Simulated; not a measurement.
# Timings for Mg25Cl48: PBEsol and HSE06

The system is a slab of composition Mg25Cl48. A run at the HSE06 level (73 atoms, 1×1×1 k mesh) took 1.9 min, on one NVIDIA H100 GPU and 4 threads of an AMD EPYC 7R13 (Zen 3).

Cell: 73 atoms, edges of 18.086, 18.086 and 18.000 Å, angles of 90°, 90° and 120°. Single point with forces, populations and analysis of states, run with an electronic-structure code. Settings: plane waves to 420 eV with PAW; a 1×1×1 k mesh; no spin polarisation. HSE06 took 1.9 min on one NVIDIA H100 GPU and 4 threads of an AMD EPYC 7R13 (Zen 3). Result: gap 2.79 eV, largest force 0.073 eV/Å.

Starting cell: 73 atoms, edges of 18.086, 18.086 and 18.000 Å, angles of 90°, 90° and 120°. Its atoms' positions may differ from those above. Relaxation of the atoms, computed with an electronic-structure code. Further output: populations and fields on a grid. Settings: plane waves to 420 eV with PAW; a 1×1×1 k mesh; no spin polarisation. PBEsol took 19 s on one NVIDIA H100 GPU and 4 threads of an AMD EPYC 7R13 (Zen 3). Result: gap 2.11 eV.

The HSE06 run was launched with `dft run in.yaml --threads 4 --pin off --max-ram 42750MiB --runs-dir r --events-out ev --progress --plain --backend cuda --devices 0, --max-vram 37GiB`.

Times are wall-clock times, each measured once on a host shared with other jobs, which makes it rough. Other jobs may have used the GPU too. The program was a development build of December 2026, and later builds may differ in speed. Gaps lie between the cell's highest filled and lowest empty level on the k mesh. The results hold for the settings shown, and need not be converged.
